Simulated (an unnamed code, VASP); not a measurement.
# What PBE and r²SCAN cost for NaCuIn10S16

The system is a periodic cell of composition NaCuIn10S16. A run at the r²SCAN level (28 atoms, 5×5×3 k mesh) needed 10 min in VASP, on one NVIDIA H100 GPU and 4 MPI ranks on an AMD EPYC 7R13 (Zen 3).

Cell: 28 atoms, space group P-4m2, edges of 7.763, 7.763 and 10.988 Å, angles of 90°, 23.65 Å³ per atom. Single point with forces, stress and field gradients, run with VASP 6.6.1. Settings: plane waves to 580 eV with PAW (Cu, In_d, Na_pv, S); a 5×5×3 k mesh; no spin polarisation. r²SCAN took 10 min on one NVIDIA H100 GPU and 4 MPI ranks on an AMD EPYC 7R13 (Zen 3). Result: no gap, pressure −2.4 GPa, largest force 0.150 eV/Å.

The time of r²SCAN includes a first step with PBE, which took 5.4 min. A busy host probably lengthened the run of r²SCAN.

The cell is the same as above. Single point with forces, stress, populations and field gradients, run with the unnamed code. Settings: plane waves to 420 eV with PAW; a 5×5×3 k mesh; no spin polarisation; PBE. Result: no gap, pressure −0.4 GPa, largest force 0.077 eV/Å.

Each step of the r²SCAN run was launched with `mpirun -np 4 vasp_std > vasp.out`.

Each time is the wall time of a single run on a host shared with other jobs, which makes it rough. Other jobs may have used the GPU too. Results belong to these settings; their convergence is not shown here.
